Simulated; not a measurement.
# CH3BeN: results and run times by method

CH3BeN (SMILES [BeH-]1[CH]=[NH+]1) has 6 atoms, and is taken here as neutral and with spin multiplicity 1. A run at the CCSD(T)/def2-TZVPP level (123 basis functions) finished in 18 s, on 1 thread of an Arm Neoverse N1.

Neighbour distances include: C–N 1.29 Å, Be–N 1.65 Å, Be–C 1.69 Å, N–H 1.03 Å. Single points, computed with an electronic-structure code. Each run used 1 thread of an Arm Neoverse N1.

| Method | Basis | Energy (hartree) | Correlation energy (hartree) | HOMO–LUMO gap (eV) | Dipole (D) | Wall time | Notes |
| --- | --- | --- | --- | --- | --- | --- | --- |
| PBE0 | def2-TZVPD (123 functions) | −109.26597 | – | 6.33 | 3.66 | 4.2 s | also forces |
| CCSD(T) | def2-TZVPP (123 functions) | −109.18624 | −0.47816 | – | – | 18 s | 2 frozen orbitals |

No cost ratio is given, since the runs differ in settings.

Another geometry was used too. Neighbour distances include: C–N 1.28 Å, Be–N 1.65 Å, Be–C 1.69 Å, N–H 1.02 Å. Single point, computed with an electronic-structure code. Settings: def2-SVP (52 functions); no search from other starts. r²SCAN-D4 took 2.0 s on 1 thread of an Arm Neoverse N1. Result: energy −109.21092 hartree, HOMO–LUMO gap 4.59 eV.

The CCSD(T)/def2-TZVPP run was launched with `dft run input.yaml --threads 1 --pin off --max-ram 2610MiB --events-out events.jsonl --progress --plain --runs-dir runs`.

Times are wall-clock times, each measured once on a host shared with other jobs, which makes it rough. The times of the program are those of a development build of December 2026. Unless noted, its times include a search for a lower state from other starts. Results belong to these settings; their convergence is not shown here.
